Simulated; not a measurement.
# What HF and r²SCAN cost for GeSi2H2S

GeSi2H2S (SMILES [SiH2]=[Si]1[S+]=[Ge-]1) has 6 atoms, and is taken here as neutral and with spin multiplicity 1. A run at the r²SCAN-D4/def2-SVP level (96 basis functions) finished in 5.7 s, on 1 thread of an Intel Xeon at 2.5 GHz (Skylake/Cascade Lake). Every run below took under ten seconds.

Neighbour distances include: Ge–S 2.15 Å, Ge–Si 2.48 Å, Si–S 2.41 Å, Si–Si 2.23 Å. Single points, run with an electronic-structure code. Hardware for each run: 1 thread of an Intel Xeon at 2.5 GHz (Skylake/Cascade Lake).

| Method | Basis | Energy (hartree) | Wall time | Notes |
| --- | --- | --- | --- | --- |
| r²SCAN-D4 | def2-SVP (96 functions) | −3054.70711 | 5.7 s | no search from other starts |
| HF | STO-3G (47 functions) | −3017.16700 | 1.9 s |  |

No cost ratio is given, since the runs differ in settings.

The r²SCAN-D4/def2-SVP run was launched with `dft run input.yaml --threads 1 --pin off --max-ram 2610MiB --events-out events.jsonl --progress --plain --runs-dir runs`.

Times are wall-clock times, each measured once on a shared host, where other jobs can slow it. The times of the program are those of a development build of December 2026. Unless noted, its times include a search for a lower state from other starts. Results belong to these settings; their convergence is not shown here.
